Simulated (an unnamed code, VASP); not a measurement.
ErH3 at 2 levels of theory: results, times and hardware

The system is a crystal of composition ErH3. A run at the r²SCAN level (4 atoms, 5×5×5 k mesh) took 3.0 min in VASP, with 1 MPI rank on an AMD EPYC 7571.

Starting cell: 8 atoms, space group Pm-3m, edges of 4.582 Å, angles of 90°, 12.02 Å³ per atom. Relaxation of cell and atoms, run with the unnamed code. Settings: plane waves to 770 eV with PAW (another set); a 3×3×3 k mesh; no spin polarisation; PBE. Result: relaxed volume 16.77 Å³/atom, no gap.

Another cell: 4 atoms, space group Pm-3m, edges of 3.450 Å, angles of 90°, 10.27 Å³ per atom. Single point, run with VASP 6.6.1. Settings: plane waves to 520 eV with PAW (Er, H); a 5×5×5 k mesh; no spin polarisation. r²SCAN took 3.0 min with 1 MPI rank on an AMD EPYC 7571. Result: no gap, pressure −10.8 GPa.

The time of r²SCAN includes a first step with PBE, which took 50 s.

Each step of the r²SCAN run was launched with:
    mpirun -np 1 vasp_std > vasp.out

Times are wall-clock times, each measured once on a host shared with other jobs, which makes it rough. The 3×3×3 mesh is coarse, and a denser one would cost more. The results hold for the settings shown, and need not be converged.
